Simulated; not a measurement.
# CH5BrZn: results and run times by method

CH5BrZn has 8 atoms, and is taken here as neutral and with spin multiplicity 1. A run at the CCSD(T)/def2-TZVPP level (213 basis functions) needed 16 s, on 8 threads of an Intel Xeon 6975P-C (Granite Rapids). Every run below took under a minute.

Neighbour distances include: Zn–Br 2.81 Å, Zn–C 1.93 Å, Br–H 1.64 Å, Zn–H 1.64 to 1.91 Å. The geometry comes from a search for a transition state. Single points, run with an electronic-structure code. Hardware for each run: 8 threads of an Intel Xeon 6975P-C (Granite Rapids).

| Method | Basis | Energy (hartree) | Correlation energy (hartree) | HOMO–LUMO gap (eV) | Wall time | Notes |
| --- | --- | --- | --- | --- | --- | --- |
| LDA | def2-TZVPP (213 functions) | −4387.80315 | – | – | 0.55 s |  |
| PBE-D4 | def2-TZVPP (213 functions) | −4393.94783 | – | – | 0.60 s |  |
| B97M-V | def2-TZVPP (213 functions) | −4393.83955 | – | – | 2.2 s |  |
| r²SCAN-D4 | def2-TZVPP (213 functions) | −4394.60574 | – | – | 1.3 s |  |
| HF | STO-3G (46 functions) | −4342.09022 | – | – | 0.40 s |  |
| B3LYP-D4 | def2-TZVPP (213 functions) | −4394.75205 | – | – | 0.90 s |  |
| PBE0-D4 | def2-TZVPP (213 functions) | −4394.06082 | – | 7.15 | 1.1 s |  |
| ωB97M-V | def2-TZVPP (213 functions) | −4394.37310 | – | – | 2.1 s |  |
| PBE-QIDH | def2-TZVPP (213 functions) | −4393.49368 | – | – | 1.6 s | 19 frozen orbitals |
| MP2 | def2-QZVPP (396 functions) | −4392.43655 | −1.37808 | – | 5.5 s | 19 frozen orbitals |
| RPA@PBE | def2-TZVPP (213 functions) | −4392.34585 | −1.44698 | – | 1.4 s | 19 frozen orbitals |
| CCSD(T) | def2-TZVPP (213 functions) | −4391.98682 | −1.02151 | – | 16 s | 19 frozen orbitals |

With matching settings and hardware, PBE-QIDH/def2-TZVPP took about 0.72 times as long as B97M-V/def2-TZVPP, RPA@PBE/def2-TZVPP about 0.65 times and CCSD(T)/def2-TZVPP about 7.2 times. A ratio under one can come from fewer iterations or a quieter host. No ratio to B97M-V/def2-TZVPP is drawn for B3LYP-D4/def2-TZVPP or MP2/def2-QZVPP, because of different settings or a very short run.

The CCSD(T)/def2-TZVPP run was launched with `dft run in.yaml --threads 8 --pin off --events-out ev --progress --plain --max-ram 19148MiB`.

Times are wall-clock times, each measured once on a shared host, where other jobs can slow it. The program was a development build of December 2026, and later builds may differ in speed. Unless noted, its times include a search for a lower state from other starts. Results belong to these settings; their convergence is not shown here.
